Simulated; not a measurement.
# GaAlSiH at 11 levels of theory: results, times and hardware

GaAlSiH has 4 atoms, and is taken here with a charge of +1 and with spin multiplicity 5, which need not be its ground state. A run at the CCSDT(Q)/cc-pVDZ level (68 basis functions) took 63 s, on 1 thread of an Arm Neoverse V1. Every run below took under five minutes.

Neighbour distances: Ga–Al 2.64 Å, Al–Si 2.39 Å, Al–H 1.81 Å. Single points, run with an electronic-structure code. Each run used 1 thread of an Arm Neoverse V1.

| Method | Basis | Energy (hartree) | Correlation energy (hartree) | Wall time | Notes |
| --- | --- | --- | --- | --- | --- |
| PBE | cc-pVDZ (68 functions) | −2456.36725 | – | 13 s | unrestricted |
| r²SCAN | cc-pVDZ (68 functions) | −2456.86931 | – | 27 s | unrestricted |
| HF | cc-pVDZ (68 functions) | −2454.30458 | – | 4.6 s | unrestricted |
| B3LYP | cc-pVDZ (68 functions) | −2457.02082 | – | 5.5 s | unrestricted |
| HSE06 | cc-pVDZ (68 functions) | −2456.43736 | – | 12 s | unrestricted |
| PBE0 | cc-pVDZ (68 functions) | −2456.44946 | – | 6.0 s | unrestricted |
| B2PLYP | cc-pVDZ (68 functions) | −2456.26979 | – | 5.5 s | 24 frozen orbitals; unrestricted |
| MP2 | STO-3G (37 functions) | −2425.96472 | −0.04802 | 13 s | 24 frozen orbitals; restricted open-shell |
| RPA@PBE | cc-pVDZ (68 functions) | −2454.57258 | −0.31590 | 21 s | 24 frozen orbitals; unrestricted |
| CCSD(T) | cc-pVDZ (68 functions) | −2454.48154 | −0.17697 | 17 s | 24 frozen orbitals; unrestricted |
| CCSDT(Q) | cc-pVDZ (68 functions) | −2454.48449 | −0.17991 | 63 s | 24 frozen orbitals; unrestricted |

No ratio to PBE/cc-pVDZ is drawn for the higher levels, because of different settings or searches for a lower state. CCSDT(Q)/cc-pVDZ lies 2.95 millihartree below CCSD(T)/cc-pVDZ. The T1 diagnostic reaches 0.057, so coupled cluster is less dependable here than usual.

The CCSDT(Q)/cc-pVDZ run was launched with `dft run in.yaml --threads 1 --pin off --events-out ev --progress --plain --max-ram 2393MiB`.

Times are wall-clock times, each measured once on a shared host, where other jobs can slow it. The program was a development build of December 2026, and later builds may differ in speed. Unless noted, its times include a search for a lower state from other starts. Results belong to these settings; their convergence is not shown here.
